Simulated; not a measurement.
# What r²SCAN and CCSD(T) cost for C5H3BrOSe

C5H3BrOSe (SMILES O=Cc1[se]ccc1Br) has 11 atoms, and is taken here as neutral and with spin multiplicity 1. A run at the CCSD(T)/def2-SVP level (163 basis functions) needed 99 s, on 4 threads of an Arm Neoverse V1. Every run below took under five minutes.

Neighbour distances include: C–Br 1.90 Å, C–Se 1.86 to 1.89 Å, C–O 1.21 Å, C–C 1.37 to 1.46 Å. Single points, run with an electronic-structure code. Hardware for each run: 4 threads of an Arm Neoverse V1.
- PBE0 (def2-SVPD, 229 functions; also forces): 11 s; energy −5241.57684 hartree, HOMO–LUMO gap 4.86 eV, dipole 3.51 D
- MP2 (def2-TZVPP, 324 functions; 24 frozen orbitals): 18 s; energy −5239.83279 hartree, correlation energy −1.56473 hartree
- CCSD(T) (def2-SVP, 163 functions; 24 frozen orbitals): 99 s; energy −5238.71600 hartree, correlation energy −1.36596 hartree

No ratio to PBE0/def2-SVPD is drawn for MP2/def2-TZVPP or CCSD(T)/def2-SVP, since the runs differ in settings.

Another geometry was used too. Neighbour distances include: C–Br 1.89 Å, C–Se 1.85 to 1.87 Å, C–O 1.21 Å, C–C 1.36 to 1.44 Å. Single point, run with an electronic-structure code. Settings: def2-SVP (163 functions); no search from other starts. r²SCAN-D4 took 3.0 s on 4 threads of an Arm Neoverse V1. Result: energy −5242.28761 hartree.

The CCSD(T)/def2-SVP run was launched with `dft run input.yaml --threads 4 --pin off --max-ram 7830MiB --events-out events.jsonl --progress --plain --runs-dir runs`.

Times are wall-clock times, each measured once on a host shared with other jobs, which makes it rough. The program was a development build of December 2026, and later builds may differ in speed. Unless noted, its times include a search for a lower state from other starts. The results hold for the settings shown, and need not be converged.
